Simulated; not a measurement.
# CH2In2O: results and run times by method

CH2In2O has 6 atoms, and is taken here as neutral and with spin multiplicity 1. A run at the CCSD(T)/def2-SVP level (90 basis functions) took 9.0 s, on 1 thread of an Intel Xeon 6975P-C (Granite Rapids).

Neighbour distances: In–O 2.14 to 2.31 Å, In–C 2.35 Å, C–O 1.46 Å, C–H 1.10 Å. Single points, computed with an electronic-structure code. Settings: core potential. Each one ran with 1 thread of an Intel Xeon 6975P-C (Granite Rapids).

| Method | Basis | Energy (hartree) | Correlation energy (hartree) | HOMO–LUMO gap (eV) | Dipole (D) | Wall time | Notes |
| --- | --- | --- | --- | --- | --- | --- | --- |
| PBE0 | def2-TZVPD (207 functions) | −494.74046 | – | 3.27 | 1.99 | 8.4 s | also forces |
| MP2 | def2-TZVPP (190 functions) | −493.33062 | −0.96401 | – | – | 6.6 s | 10 frozen orbitals |
| CCSD(T) | def2-SVP (90 functions) | −492.74239 | −0.52128 | – | – | 9.0 s | 10 frozen orbitals |

No ratio to PBE0/def2-TZVPD is drawn for MP2/def2-TZVPP or CCSD(T)/def2-SVP, since the runs differ in settings.

The CCSD(T)/def2-SVP run was launched with `dft run input.yaml --threads 1 --pin off --max-ram 2610MiB --events-out events.jsonl --progress --plain --runs-dir runs`.

Times are wall-clock times, each measured once on a host shared with other jobs, which makes it rough. The times of the program are those of a development build of December 2026. Unless noted, its times include a search for a lower state from other starts. Results belong to these settings; their convergence is not shown here.
